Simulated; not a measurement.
# The cost of calculations on LiSiF4

LiSiF4 has 6 atoms, and is taken here with a charge of +1 and with spin multiplicity 1. A run at the CCSD(T)/def2-TZVPPD level (230 basis functions) needed 2.7 min, on 4 threads of an Arm Neoverse V1. Every run below took under five minutes.

Neighbour distances: Si–F 1.55 to 1.63 Å, Li–F 1.81 Å. Single points, run with an electronic-structure code. Each run used 4 threads of an Arm Neoverse V1.

| Method | Basis | Energy (hartree) | Correlation energy (hartree) | HOMO–LUMO gap (eV) | Wall time | Notes |
| --- | --- | --- | --- | --- | --- | --- |
| BLYP-D4 | def2-TZVPPD (230 functions) | −696.62984 | – | – | 2.4 s |  |
| PBE-D4 | def2-TZVPPD (230 functions) | −696.09884 | – | – | 2.0 s |  |
| B97M-V | def2-TZVPPD (230 functions) | −696.46207 | – | – | 8.0 s |  |
| r²SCAN-D4 | def2-TZVPPD (230 functions) | −696.46688 | – | – | 4.2 s |  |
| HF | STO-3G (34 functions) | −685.09921 | – | – | 0.10 s |  |
| HSE06-D4 | def2-TZVPPD (230 functions) | −696.10833 | – | – | 2.7 s |  |
| PBE0-D4 | def2-TZVPPD (230 functions) | −696.13127 | – | 11.27 | 2.7 s |  |
| ωB97M-V | def2-TZVPPD (230 functions) | −696.54266 | – | – | 9.0 s |  |
| B2PLYP | def2-TZVPPD (230 functions) | −696.33346 | – | – | 5.5 s | 9 frozen orbitals |
| MP2 | def2-QZVPPD (375 functions) | −695.71401 | −1.24027 | – | 12 s | 9 frozen orbitals |
| CCSD(T) | def2-TZVPPD (230 functions) | −695.61953 | −1.17524 | – | 2.7 min | 9 frozen orbitals |

On like hardware and at like settings, ωB97M-V/def2-TZVPPD took about 4.6 times as long as PBE-D4/def2-TZVPPD, B2PLYP/def2-TZVPPD about 2.8 times and CCSD(T)/def2-TZVPPD about 84 times. No ratio to PBE-D4/def2-TZVPPD is drawn for MP2/def2-QZVPPD, since the runs differ in settings.

The CCSD(T)/def2-TZVPPD run was launched with `dft run in.yaml --threads 4 --pin off --events-out ev --progress --plain --max-ram 9574MiB`.

Times are wall-clock times, each measured once on a shared host, where other jobs can slow it. The times of the program are those of a development build of December 2026. Unless noted, its times include a search for a lower state from other starts. Results belong to these settings; their convergence is not shown here.
